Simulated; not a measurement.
# How long does CCSD(T) take for SnSiH3OF3?

SnSiH3OF3 (SMILES F[Si](F)(F)[O][SnH3]) has 9 atoms, and is taken here as neutral and with spin multiplicity 1. A run at the CCSD(T)/def2-SVP level (115 basis functions) finished in 29 s, on 2 threads of an Arm Neoverse V2. Every run below took under a minute.

Neighbour distances: Sn–O 2.00 Å, Si–F 1.60 Å, Si–O 1.60 Å, Sn–H 1.70 to 1.71 Å. Single points, computed with an electronic-structure code. Settings: core potential. Hardware for each run: 2 threads of an Arm Neoverse V2.
- PBE0 (def2-SVPD, 172 functions; also forces): 7.5 s; energy −879.73997 hartree, HOMO–LUMO gap 8.25 eV, dipole 4.53 D
- MP2 (def2-TZVPP, 258 functions; 13 frozen orbitals): 9.3 s; energy −879.09853 hartree, correlation energy −1.42066 hartree
- CCSD(T) (def2-SVP, 115 functions; 13 frozen orbitals): 29 s; energy −878.04124 hartree, correlation energy −0.98424 hartree

No ratio to PBE0/def2-SVPD is drawn for MP2/def2-TZVPP or CCSD(T)/def2-SVP, since the runs differ in settings.

Another geometry was used too. Neighbour distances: Sn–O 1.98 Å, Si–F 1.57 to 1.58 Å, Si–O 1.57 Å, Sn–H 1.65 to 1.66 Å. Single point, computed with an electronic-structure code. Settings: def2-SVP (115 functions); no search from other starts; core potential. r²SCAN-D4 took 2.8 s on 2 threads of an Arm Neoverse V2. Result: energy −880.07876 hartree, HOMO–LUMO gap 6.74 eV.

The CCSD(T)/def2-SVP run was launched with `dft run input.yaml --threads 2 --pin off --max-ram 5220MiB --events-out events.jsonl --progress --plain --runs-dir runs`.

Each time is the wall time of a single run on a host shared with other jobs, which makes it rough. The program was a development build of December 2026, and later builds may differ in speed. Unless noted, its times include a search for a lower state from other starts. Results belong to these settings; their convergence is not shown here.
